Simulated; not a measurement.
The cost of calculations on C2H4AlBeF

C2H4AlBeF has 9 atoms, and is taken here as neutral and with spin multiplicity 1. A run at the CCSD(T)/def2-SVP level (89 basis functions) took 7.5 s, on 1 thread of an Arm Neoverse V1. Every run below took under ten seconds.

Neighbour distances include: Al–F 1.67 Å, Al–C 1.90 Å, Be–Al 2.65 Å, C–C 1.37 Å. Single points, computed with an electronic-structure code. Each one ran with 1 thread of an Arm Neoverse V1.

Method   Basis                       Energy (hartree)  Correlation energy (hartree)  Wall time  Notes
MP2      def2-TZVPP (210 functions)  −434.90359        −0.72442                      6.3 s      8 frozen orbitals
CCSD(T)  def2-SVP (89 functions)     −434.46139        −0.60139                      7.5 s      8 frozen orbitals

No cost ratio is given, since the runs differ in settings.

Another geometry was used too. Neighbour distances include: Al–F 1.65 Å, Al–C 1.97 Å, Be–Al 2.55 Å, C–C 1.35 Å. Single point, computed with an electronic-structure code. Settings: def2-SVP (89 functions); no search from other starts. r²SCAN-D4 took 2.5 s on 1 thread of an Arm Neoverse V1. Result: energy −435.27866 hartree.

The CCSD(T)/def2-SVP run was launched with:
    dft run input.yaml --threads 1 --pin off --max-ram 2610MiB --events-out events.jsonl --progress --plain --runs-dir runs

Each time is the wall time of a single run on a shared host, where other jobs can slow it. The times of the program are those of a development build of December 2026. Unless noted, its times include a search for a lower state from other starts. The results hold for the settings shown, and need not be converged.
